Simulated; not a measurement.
# What HF and r²SCAN cost for ZnSiH2Se

ZnSiH2Se (SMILES [ZnH2-][Si+]=[Se]) has 5 atoms, and is taken here as neutral and with spin multiplicity 1. A run at the r²SCAN-D4/def2-SVP level (91 basis functions) took 3.6 s, on 1 thread of an Arm Neoverse V1.

Neighbour distances: Si–Se 2.12 Å, Zn–Si 2.55 Å, Zn–H 1.50 to 1.51 Å. Single points, computed with an electronic-structure code. Each one ran with 1 thread of an Arm Neoverse V1.

| Method | Basis | Energy (hartree) | Wall time | Notes |
| --- | --- | --- | --- | --- |
| r²SCAN-D4 | def2-SVP (91 functions) | −4470.92372 | 3.6 s | no search from other starts |
| HF | STO-3G (47 functions) | −4417.50840 | 5.4 s |  |

No ratio is drawn from the two times, since the runs differ in settings.

The r²SCAN-D4/def2-SVP run was launched with `dft run input.yaml --threads 1 --pin off --max-ram 2610MiB --events-out events.jsonl --progress --plain --runs-dir runs`.

Each time is the wall time of a single run on a shared host, where other jobs can slow it. The program was a development build of December 2026, and later builds may differ in speed. Unless noted, its times include a search for a lower state from other starts. The results hold for the settings shown, and need not be converged.
